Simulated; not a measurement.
Timings for C2H6As2N2Pt: PBE, PBE0 and more

C2H6As2N2Pt has 13 atoms, and is taken here with a charge of +1 and with spin multiplicity 2. A run at the PBE0-D4/def2-TZVP level (296 basis functions) finished in 43 s, on 4 threads of an Arm Neoverse V1. Every run below took under a minute.

Neighbour distances: Pt–As 2.39 Å, Pt–C 2.00 to 2.01 Å, C–N 1.17 Å, As–H 1.50 Å. Single points, computed with an electronic-structure code. Settings: def2-TZVP (296 functions); unrestricted; no search from other starts; core potential. Hardware for each run: 4 threads of an Arm Neoverse V1.

Method     Energy (hartree)  Wall time  Notes
PBE-D4     −4779.36372       12 s       started from an earlier run
r²SCAN-D4  −4780.13672       27 s       started from an earlier run
PBE0-D4    −4779.42600       43 s

No ratio to PBE-D4 is drawn for r²SCAN-D4 or PBE0-D4, because of different settings or a start from an earlier run.

The PBE0-D4 run was launched with:
    dft run in.yaml --threads 4 --pin off --events-out ev --progress --plain --max-ram 8704MiB

Each time is the wall time of a single run on a shared host, where other jobs can slow it. The times of the program are those of a development build of December 2026. Results belong to these settings; their convergence is not shown here.
